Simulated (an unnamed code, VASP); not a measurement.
# Ga16P15Se: results and run times by method

The system is a supercell of composition Ga16P15Se with a charge of −1 per cell.

Cell: 32 atoms, edges of 9.442 Å, angles of 109.5°, 20.25 Å³ per atom. Single points with forces, run with the unnamed code. Settings: a 1×1×1 shifted k mesh; no spin polarisation. Each run used one NVIDIA H100 GPU and 2 threads of an AMD EPYC 7R13 (Zen 3).

| Method | Basis | Gap (eV) | Largest force (eV/Å) | Wall time |
| --- | --- | --- | --- | --- |
| LDA | PAW (an earlier set), 420 eV | 0.26 | 0.027 | 2.4 s |
| PBE | PAW (an earlier set), 550 eV | 0.27 | 0.010 | 2.6 s |
| r²SCAN | PAW (an earlier set), 500 eV | 0.34 | 0.077 | 2.3 s |

No ratio to PBE is drawn for r²SCAN, since the runs differ in settings.

Cell: 32 atoms, edges of 9.442 Å, angles of 109.5°, 20.25 Å³ per atom. Its atoms' positions may differ from those above. Single points with forces and stress, run with VASP 6.6.1. Settings: plane waves to 400 eV with PAW (Ga_d, P, Se); a 1×1×1 shifted k mesh; no spin polarisation.

| Method | Largest force (eV/Å) | Hardware | Notes |
| --- | --- | --- | --- |
| PBE | 1.565 | 1 MPI rank, AMD EPYC (Zen 5) | symmetry off; also fields on a grid |
| PBE0 | 1.646 | 1 MPI rank, Intel Xeon Platinum 8259CL (Cascade Lake) | PRECFOCK = Fast |

The forces show that the atoms are well away from equilibrium.

Each step of the PBE0 run was launched with `mpirun -np 1 vasp_std > vasp.out`.

Times are wall-clock times, each measured once on a host shared with other jobs, which makes it rough. Other jobs may have used the GPU too. The unnamed code was a development build of December 2026, and later builds may differ in speed. Gaps lie between the cell's highest filled and lowest empty level on the k mesh. The 1×1×1 mesh is coarse, and a denser one would cost more. The results hold for the settings shown, and need not be converged.
